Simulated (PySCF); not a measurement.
# How long does PBE0 take for C4H6Se?

C4H6Se (SMILES [Se]=CC1CC1) has 11 atoms, and is taken here as neutral and with spin multiplicity 1. An NMR calculation at the PBE0/pcSseg-1 level (139 basis functions) took 12 s in PySCF, on 1 thread of an AMD EPYC 7B13 (Zen 3). Every run below took under a minute.

Neighbour distances: C–Se 1.76 Å, C–C 1.44 to 1.52 Å, C–H 1.08 to 1.09 Å. NMR calculations, computed with PySCF 2.14.0 (with in-house routines). Settings: density fitting. Each one ran with 1 thread of an AMD EPYC 7B13 (Zen 3).
- HSE06 (cc-pVDZ, 113 functions): 20 s; mean C shielding 109.6 ppm, mean H shielding 28.35 ppm, HOMO–LUMO gap 3.06 eV
- PBE0 (pcSseg-1, 139 functions; also field gradients and a triplet excitation): 12 s; mean C shielding 94.3 ppm, mean H shielding 28.28 ppm, HOMO–LUMO gap 3.84 eV

No ratio is drawn from the two times, since the runs differ in settings.

Times are wall-clock times, each measured once on a host shared with other jobs, which makes it rough. The results hold for the settings shown, and need not be converged.
